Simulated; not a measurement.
# C4H8FGeN at 4 levels of theory: results, times and hardware

C4H8FGeN (SMILES CC#[C][GeH]([F])[NH]C) has 15 atoms, and is taken here as neutral and with spin multiplicity 1. A run at the CCSD(T)/def2-SVP level (156 basis functions) finished in 58 s, on 4 threads of an Arm Neoverse V1. Every run below took under a minute.

Neighbour distances include: Ge–F 1.75 Å, Ge–N 1.80 Å, Ge–C 1.88 Å, C–N 1.44 Å. Single points, computed with an electronic-structure code. Each one ran with 4 threads of an Arm Neoverse V1.

| Method | Basis | Energy (hartree) | Correlation energy (hartree) | HOMO–LUMO gap (eV) | Dipole (D) | Wall time | Notes |
| --- | --- | --- | --- | --- | --- | --- | --- |
| PBE0 | def2-SVPD (225 functions) | −2387.74376 | – | 6.96 | 2.83 | 7.5 s | also forces |
| MP2 | def2-TZVPP (346 functions) | −2386.87828 | −1.36188 | – | – | 11 s | 15 frozen orbitals |
| CCSD(T) | def2-SVP (156 functions) | −2386.08083 | −1.19642 | – | – | 58 s | 15 frozen orbitals |

No ratio to PBE0/def2-SVPD is drawn for MP2/def2-TZVPP or CCSD(T)/def2-SVP, since the runs differ in settings.

Another geometry was used too. Neighbour distances include: Ge–F 1.75 Å, Ge–N 1.81 Å, Ge–C 1.91 Å, C–N 1.45 Å. Single point, run with an electronic-structure code. Settings: def2-SVP (156 functions); no search from other starts. r²SCAN-D4 took 1.9 s on 4 threads of an Arm Neoverse V1. Result: energy −2388.14779 hartree.

The CCSD(T)/def2-SVP run was launched with `dft run input.yaml --threads 4 --pin off --max-ram 7830MiB --events-out events.jsonl --progress --plain --runs-dir runs`.

Each time is the wall time of a single run on a shared host, where other jobs can slow it. The program was a development build of December 2026, and later builds may differ in speed. Unless noted, its times include a search for a lower state from other starts. Results belong to these settings; their convergence is not shown here.
